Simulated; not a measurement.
# How long does CCSD(T) take for C3H6Mg?

C3H6Mg (SMILES CC=[CH][MgH]) has 10 atoms, and is taken here as neutral and with spin multiplicity 1. A run at the CCSD(T)/def2-TZVP level (161 basis functions) needed 38 s, on 2 threads of an Intel Xeon Platinum 8259CL (Cascade Lake). Every run below took under a minute.

Neighbour distances: Mg–C 2.09 Å, C–C 1.35 to 1.50 Å, Mg–H 1.71 Å, C–H 1.10 to 1.11 Å. Single points, run with an electronic-structure code. Hardware for each run: 2 threads of an Intel Xeon Platinum 8259CL (Cascade Lake).

| Method | Basis | Energy (hartree) | Correlation energy (hartree) | HOMO–LUMO gap (eV) | Dipole (D) | Wall time | Notes |
| --- | --- | --- | --- | --- | --- | --- | --- |
| PBE0 | def2-TZVPD (200 functions) | −317.73835 | – | 6.19 | 0.74 | 7.8 s | also forces |
| CCSD(T) | def2-TZVP (161 functions) | −317.45507 | −0.76134 | – | – | 38 s | 4 frozen orbitals |

No cost ratio is given, since the runs differ in settings.

Another geometry was used too. Neighbour distances: Mg–C 2.08 Å, C–C 1.32 to 1.51 Å, Mg–H 1.67 Å, C–H 1.09 to 1.10 Å. Single point, run with an electronic-structure code. Settings: def2-SVP (90 functions); no search from other starts. r²SCAN-D4 took 1.4 s on 2 threads of an Intel Xeon Platinum 8259CL (Cascade Lake). Result: energy −317.68336 hartree.

The CCSD(T)/def2-TZVP run was launched with `dft run input.yaml --threads 2 --pin off --max-ram 4350MiB --events-out events.jsonl --progress --plain --runs-dir runs`.

Each time is the wall time of a single run on a host shared with other jobs, which makes it rough. The program was a development build of December 2026, and later builds may differ in speed. Unless noted, its times include a search for a lower state from other starts. The results hold for the settings shown, and need not be converged.
